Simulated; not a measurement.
# The cost of calculations on CHSi2

CHSi2 has 4 atoms, and is taken here as neutral and with spin multiplicity 6, which need not be its ground state. A run at the CCSDT(Q)/cc-pVDZ level (55 basis functions) took 95 s, on 1 thread of an Arm Neoverse V2. Every run below took under five minutes.

Neighbour distances: Si–Si 2.24 Å, Si–C 1.68 Å, C–H 1.07 Å. Single points, run with an electronic-structure code. Settings: cc-pVDZ (55 functions); unrestricted. Each one ran with 1 thread of an Arm Neoverse V2.

| Method | Energy (hartree) | Correlation energy (hartree) | Dipole (D) | Wall time | Notes |
| --- | --- | --- | --- | --- | --- |
| LDA | −614.63775 | – | – | 7.0 s |  |
| PBE | −616.99065 | – | – | 20 s |  |
| r²SCAN | −617.26380 | – | 3.83 | 56 s | also forces |
| HF | −616.03775 | – | – | 3.7 s |  |
| B3LYP | −617.36571 | – | – | 21 s |  |
| HSE06 | −617.03510 | – | – | 25 s |  |
| ωB97M-V | −617.27193 | – | 3.65 | 41 s | also forces |
| B2PLYP | −617.03338 | – | – | 11 s | 11 frozen orbitals |
| RPA@PBE | −616.42747 | −0.43437 | – | 27 s | 11 frozen orbitals |
| CCSD | −616.28072 | −0.24298 | – | 21 s | 11 frozen orbitals |
| BCCD(T) | −616.28936 | −0.25162 | – | 23 s | 11 frozen orbitals |
| CCSDT(Q) | −616.29266 | −0.25491 | – | 95 s | 11 frozen orbitals |

No ratio to PBE is drawn for the higher levels, because of different settings or searches for a lower state. ⟨S²⟩ of the unrestricted determinant reaches 8.92, against 8.75 for a pure spin state.

The CCSDT(Q) run was launched with `dft run in.yaml --threads 1 --pin off --events-out ev --progress --plain --max-ram 2393MiB`.

Each time is the wall time of a single run on a shared host, where other jobs can slow it. The program was a development build of December 2026, and later builds may differ in speed. Unless noted, its times include a search for a lower state from other starts. The results hold for the settings shown, and need not be converged.
